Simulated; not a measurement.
# What PBE and r²SCAN cost for K2RhTlF6

The system is a crystal of composition K2RhTlF6. A run at the r²SCAN level (10 atoms, 6×6×6 k mesh) finished in 6.2 min, on 2 threads of an AMD EPYC (Zen 3).

Cell: 10 atoms, space group Fm-3m, edges of 6.488 Å, angles of 60°, 19.31 Å³ per atom. Single points with forces and stress, run with an electronic-structure code.
- LDA (plane waves to 420 eV with PAW; 6×6×6 mesh; no spin polarisation; also bands on a path, DOS, Bader charges, populations and fields on a grid): 2.4 min on 2 threads of an AMD EPYC (Zen 3); gap 1.71 eV, pressure −5.6 GPa, largest force 0.450 eV/Å
- PBE (plane waves to 420 eV with PAW; 4×4×4 mesh; no spin polarisation): 4.6 s on 2 threads of an Arm Neoverse N1; gap 1.89 eV, pressure 0.0 GPa, largest force 0.002 eV/Å
- r²SCAN (plane waves to 500 eV with PAW; 6×6×6 mesh; spin-polarised; also bands on a path, DOS, Bader charges, populations and fields on a grid): 6.2 min on 2 threads of an AMD EPYC (Zen 3); gap 2.49 eV, pressure −2.3 GPa, largest force 0.229 eV/Å

No ratio to PBE is drawn for r²SCAN, since the runs differ in hardware and settings.

The r²SCAN run was launched with `dft run input.yaml --threads 2 --pin off --max-ram 5120MiB --backend cpu --events-out ev --progress --plain --runs-dir out`.

Times are wall-clock times, each measured once on a host shared with other jobs, which makes it rough. The program was a development build of December 2026, and later builds may differ in speed. With spin, its times can include a search for a lower state. Gaps are read on the k mesh, which can miss the band edges. Some runs may not have reached the lowest state. Results belong to these settings; their convergence is not shown here.
